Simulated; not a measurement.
# How long does r²SCAN take for C2H6BLi?

C2H6BLi has 10 atoms, and is taken here as neutral and with spin multiplicity 1. A run at the r²SCAN-D4/def2-SVP level (81 basis functions) needed 3.9 s, on 1 thread of an Intel Xeon at 2.5 GHz (Skylake/Cascade Lake). Every run below took under ten seconds.

Neighbour distances include: C–C 1.22 Å, B–C 1.89 Å, Li–C 2.27 to 2.32 Å, Li–B 2.36 Å. Single points, computed with an electronic-structure code. Hardware for each run: 1 thread of an Intel Xeon at 2.5 GHz (Skylake/Cascade Lake).
- r²SCAN-D4 (def2-SVP, 81 functions; no search from other starts): 3.9 s; energy −111.85395 hartree
- HF (STO-3G, 26 functions): 0.42 s; energy −109.81303 hartree

No ratio is drawn from the two times, since the runs differ in settings.

The r²SCAN-D4/def2-SVP run was launched with `dft run input.yaml --threads 1 --pin off --max-ram 2610MiB --events-out events.jsonl --progress --plain --runs-dir runs`.

Each time is the wall time of a single run on a shared host, where other jobs can slow it. The program was a development build of December 2026, and later builds may differ in speed. Unless noted, its times include a search for a lower state from other starts. Results belong to these settings; their convergence is not shown here.
